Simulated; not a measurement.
# What PBE and r²SCAN cost for Sn19Ge109

The system is a periodic cell of composition Sn19Ge109. A run at the r²SCAN level (128 atoms, 1×1×1 k mesh) finished in 14 s, on one NVIDIA GB300 GPU and 32 threads of an Arm Neoverse V2. Every run below took under a minute.

Cell: 128 atoms, space group P1, edges of 16.419 Å, angles of 60°, 24.45 Å³ per atom. Single points with forces, populations and analysis of states, run with an electronic-structure code. Settings: a 1×1×1 k mesh; no spin polarisation. Each one ran with one NVIDIA GB300 GPU and 32 threads of an Arm Neoverse V2.

| Method | Basis | Gap (eV) | Largest force (eV/Å) | Wall time |
| --- | --- | --- | --- | --- |
| PBE | PAW, 420 eV | 0.01 | 0.253 | 10 s |
| r²SCAN | PAW, 500 eV | 0.02 | 0.228 | 14 s |

No ratio is drawn from the two times, since the runs differ in settings.

Times are wall-clock times, each measured once on a shared host, where other jobs can slow it. Other jobs may have used the GPU too. The program was a development build of December 2026, and later builds may differ in speed. Gaps are read on the k mesh, which can miss the band edges. Results belong to these settings; their convergence is not shown here.
